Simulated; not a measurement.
# Timings for CH5BiO: PBE, PBE0 and more

CH5BiO has 8 atoms, and is taken here as neutral and with spin multiplicity 3, which need not be its ground state. A run at the PBE0-D4/def2-TZVP level (142 basis functions) needed 6.0 s, on 4 threads of an Arm Neoverse V1. Every run below took under a minute.

Neighbour distances: Bi–O 2.09 Å, C–O 1.41 Å, Bi–H 1.80 Å, C–H 1.09 to 1.10 Å. Single points, computed with an electronic-structure code. Settings: def2-TZVP (142 functions); unrestricted; no search from other starts; core potential. Each run used 4 threads of an Arm Neoverse V1.

| Method | Energy (hartree) | Wall time | Notes |
| --- | --- | --- | --- |
| PBE-D4 | −330.73709 | 2.7 s | started from an earlier run |
| r²SCAN-D4 | −330.87719 | 10 s | started from an earlier run |
| PBE0-D4 | −330.70818 | 6.0 s |  |

No ratio to PBE-D4 is drawn for r²SCAN-D4 or PBE0-D4, because of different settings or a start from an earlier run.

The PBE0-D4 run was launched with `dft run in.yaml --threads 4 --pin off --events-out ev --progress --plain --max-ram 3916MiB`.

Each time is the wall time of a single run on a host shared with other jobs, which makes it rough. The times of the program are those of a development build of December 2026. The results hold for the settings shown, and need not be converged.
